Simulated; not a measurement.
# The cost of calculations on Be4

Be4 has 4 atoms, and is taken here as neutral and with spin multiplicity 3, which need not be its ground state. A run at the CCSD(T)/def2-TZVPP level (76 basis functions) finished in 4.0 s, on 4 threads of an Arm Neoverse V1, building on an earlier run. Every run below took under ten seconds.

Neighbour distances: Be–Be 2.00 to 2.19 Å. Single points, computed with an electronic-structure code. Settings: unrestricted; no search from other starts. Each one ran with 4 threads of an Arm Neoverse V1.

| Method | Basis | Energy (hartree) | Correlation energy (hartree) | Wall time | Notes |
| --- | --- | --- | --- | --- | --- |
| PBE | def2-TZVP (76 functions) | −58.66598 | – | 0.65 s | started from an earlier run |
| revPBE | def2-TZVP (76 functions) | −58.78687 | – | 0.60 s | started from an earlier run |
| r²SCAN | def2-TZVP (76 functions) | −58.75074 | – | 1.2 s | started from an earlier run |
| HF | STO-3G (20 functions) | −57.49394 | – | 0.10 s |  |
| BHLYP | def2-TZVP (76 functions) | −58.74164 | – | 1.4 s | started from an earlier run |
| HSE06 | def2-TZVP (76 functions) | −58.67447 | – | 0.70 s | started from an earlier run |
| r²SCANh | def2-TZVP (76 functions) | −58.74752 | – | 1.3 s | started from an earlier run |
| B2PLYP | def2-TZVP (76 functions) | −58.72305 | – | 0.95 s | no frozen orbitals; started from an earlier run |
| MP2 | def2-TZVP (76 functions) | −58.59805 | −0.26928 | 0.75 s | no frozen orbitals; started from an earlier run |
| RPA@PBE | def2-TZVP (76 functions) | −58.86490 | −0.55511 | 0.75 s | no frozen orbitals; started from an earlier run |
| CCSD(T) | def2-TZVPP (76 functions) | −58.65414 | −0.32537 | 4.0 s | no frozen orbitals; started from an earlier run |

No ratio to PBE/def2-TZVP is drawn for the higher levels, because of different settings or a start from an earlier run. ⟨S²⟩ of the unrestricted determinant reaches 2.35, against 2.00 for a pure spin state.

The CCSD(T)/def2-TZVPP run was launched with `dft run in.yaml --threads 4 --pin off --events-out ev --progress --plain --max-ram 3916MiB`.

Each time is the wall time of a single run on a shared host, where other jobs can slow it. The program was a development build of December 2026, and later builds may differ in speed. The results hold for the settings shown, and need not be converged.
